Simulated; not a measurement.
# Timings for C6H5ClF2: r²SCAN, CCSD(T) and more

C6H5ClF2 (SMILES FC1=CCCC(F)=C1Cl) has 14 atoms, and is taken here as neutral and with spin multiplicity 1. A run at the CCSD(T)/def2-SVP level (155 basis functions) finished in 63 s, on 4 threads of an Arm Neoverse V1. Every run below took under five minutes.

Neighbour distances: C–Cl 1.73 Å, C–F 1.34 Å, C–C 1.35 to 1.54 Å, C–H 1.10 to 1.12 Å. Single points, computed with an electronic-structure code. Each one ran with 4 threads of an Arm Neoverse V1.

| Method | Basis | Energy (hartree) | Correlation energy (hartree) | Wall time | Notes |
| --- | --- | --- | --- | --- | --- |
| MP2 | def2-TZVPP (360 functions) | −890.26276 | −1.63835 | 15 s | 13 frozen orbitals |
| CCSD(T) | def2-SVP (155 functions) | −889.35467 | −1.39241 | 63 s | 13 frozen orbitals |

No ratio is drawn from the two times, since the runs differ in settings.

Another geometry was used too. Neighbour distances: C–Cl 1.73 Å, C–F 1.34 Å, C–C 1.33 to 1.53 Å, C–H 1.08 to 1.10 Å. Single point, run with an electronic-structure code. Settings: def2-SVP (155 functions); no search from other starts. r²SCAN-D4 took 2.6 s on 4 threads of an Arm Neoverse V1. Result: energy −890.77601 hartree.

The CCSD(T)/def2-SVP run was launched with `dft run input.yaml --threads 4 --pin off --max-ram 7830MiB --events-out events.jsonl --progress --plain --runs-dir runs`.

Times are wall-clock times, each measured once on a shared host, where other jobs can slow it. The times of the program are those of a development build of December 2026. Unless noted, its times include a search for a lower state from other starts. The results hold for the settings shown, and need not be converged.
